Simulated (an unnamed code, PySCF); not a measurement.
# The cost of calculations on C6H7NO

C6H7NO (SMILES COc1ccccn1) has 15 atoms, and is taken here as neutral and with spin multiplicity 1. A run at the CCSD(T)/def2-SVP level (147 basis functions) needed 1.7 min in the unnamed code, on 2 threads of an Intel Xeon at 2.5 GHz (Skylake/Cascade Lake).

Neighbour distances: C–O 1.35 to 1.42 Å, C–N 1.33 to 1.34 Å, C–C 1.39 to 1.41 Å, C–H 1.09 to 1.10 Å. Single points, run with the unnamed code. Each one ran with 2 threads of an Intel Xeon at 2.5 GHz (Skylake/Cascade Lake).

| Method | Basis | Energy (hartree) | Correlation energy (hartree) | HOMO–LUMO gap (eV) | Dipole (D) | Wall time | Notes |
| --- | --- | --- | --- | --- | --- | --- | --- |
| PBE0 | def2-SVPD (219 functions) | −362.15839 | – | 6.02 | 0.69 | 21 s | also forces |
| MP2 | def2-TZVPP (346 functions) | −362.10955 | −1.38491 | – | – | 49 s | 8 frozen orbitals |
| CCSD(T) | def2-SVP (147 functions) | −361.54038 | −1.22129 | – | – | 1.7 min | 8 frozen orbitals |

No ratio to PBE0/def2-SVPD is drawn for MP2/def2-TZVPP or CCSD(T)/def2-SVP, since the runs differ in settings.

Another geometry was used too. Neighbour distances: C–O 1.34 to 1.41 Å, C–N 1.32 to 1.33 Å, C–C 1.38 to 1.40 Å, C–H 1.08 to 1.09 Å. NMR calculation with field gradients, run with PySCF 2.14.0 (with in-house routines). Settings: pcSseg-1 (171 functions); density fitting; continuum solvent, chloroform; KT2. Result: mean C shielding 67.2 ppm, mean H shielding 25.59 ppm, HOMO–LUMO gap 4.23 eV.

Neighbour distances: C–O 1.34 to 1.41 Å, C–N 1.32 to 1.33 Å, C–C 1.38 to 1.40 Å, C–H 1.08 to 1.09 Å. Single point, computed with the unnamed code. Settings: def2-SVP (147 functions); no search from other starts. r²SCAN-D4 took 5.4 s on 2 threads of an Intel Xeon at 2.5 GHz (Skylake/Cascade Lake). Result: energy −362.34982 hartree, HOMO–LUMO gap 4.51 eV.

The CCSD(T)/def2-SVP run was launched with `dft run input.yaml --threads 2 --pin off --max-ram 5220MiB --events-out events.jsonl --progress --plain --runs-dir runs`.

Times are wall-clock times, each measured once on a shared host, where other jobs can slow it. The times of the unnamed code are those of a development build of December 2026. Unless noted, its times include a search for a lower state from other starts. Results belong to these settings; their convergence is not shown here.
